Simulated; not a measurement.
# Hf3GeO8: results and run times by method

The system is a periodic cell of composition Hf3GeO8. A run at the HSE06 level (12 atoms, 4×4×4 k mesh) needed 1.8 min, on one NVIDIA H100 GPU and 2 threads of an AMD EPYC 7R13 (Zen 3).

Cell: 12 atoms, space group P1, edges of 5.045, 5.007 and 5.326 Å, angles of 88.3°, 97.3° and 87.6°, 11.10 Å³ per atom. Single points with forces, stress and bands on a path, run with an electronic-structure code. Settings: no spin polarisation. Hardware for each run: one NVIDIA H100 GPU and 2 threads of an AMD EPYC 7R13 (Zen 3).
- PBE (plane waves to 420 eV with PAW; 6×6×6 mesh): 11 s; gap 4.27 eV, pressure 6.5 GPa, largest force 0.307 eV/Å
- r²SCAN (plane waves to 500 eV with PAW; 6×6×6 mesh; also fields on a grid): 40 s; gap 4.83 eV, pressure 0.0 GPa, largest force 0.006 eV/Å
- HSE06 (plane waves to 420 eV with PAW; 4×4×4 mesh; also fields on a grid): 1.8 min; gap 5.97 eV, pressure −0.2 GPa, largest force 0.113 eV/Å
- PBE0 (plane waves to 420 eV with PAW; 4×4×4 mesh; also fields on a grid): 1.7 min; gap 6.73 eV, pressure −0.2 GPa, largest force 0.117 eV/Å

No ratio to PBE is drawn for r²SCAN, HSE06 or PBE0, since the runs differ in settings.

Starting cell: 12 atoms, space group P1, edges of 5.097, 5.063 and 5.385 Å, angles of 88°, 97.8° and 87.7°, 11.46 Å³ per atom. Relaxation of cell and atoms, run with an electronic-structure code. Settings: plane waves to 500 eV with PAW; a 6×6×4 k mesh; no spin polarisation. r²SCAN took 35 s on one NVIDIA H100 GPU and 2 threads of an AMD EPYC 7R13 (Zen 3). Result: relaxed volume 11.10 Å³/atom, gap 4.83 eV.

Times are wall-clock times, each measured once on a host shared with other jobs, which makes it rough. Other jobs may have used the GPU too. The program was a development build of December 2026, and later builds may differ in speed. Gaps are read on the k mesh, which can miss the band edges. The results hold for the settings shown, and need not be converged.
